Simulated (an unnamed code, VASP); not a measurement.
# Cd10Te10: PBEsol and HSE06

The system is a slab of composition Cd10Te10. A run at the HSE06 level (20 atoms, 4×3×1 k mesh) finished in 56 s in the unnamed code, on one NVIDIA GB300 GPU and 8 threads of an Arm Neoverse V2.

Cell: 20 atoms, edges of 4.589, 6.489 and 33.649 Å, angles of 90°. Single point with forces, populations and analysis of states, computed with the unnamed code. Settings: plane waves to 420 eV with PAW; a 4×3×1 k mesh; no spin polarisation. HSE06 took 56 s on one NVIDIA GB300 GPU and 8 threads of an Arm Neoverse V2. Result: gap 1.89 eV, largest force 0.151 eV/Å.

The cell is the same as above. Single point with forces and stress, run with VASP 6.6.1. Settings: plane waves to 400 eV with PAW (Cd, Te); a 6×4×1 k mesh; no spin polarisation. PBEsol result: gap 0.99 eV, largest force 0.039 eV/Å.

The HSE06 run was launched with `dft run in.yaml --threads 8 --pin off --max-ram 118750MiB --runs-dir r --events-out ev --progress --plain --backend cuda --devices 0,`.

Times are wall-clock times, each measured once on a shared host, where other jobs can slow it. Other jobs may have used the GPU too. The times of the unnamed code are those of a development build of December 2026. Gaps lie between the cell's highest filled and lowest empty level on the k mesh. The results hold for the settings shown, and need not be converged.
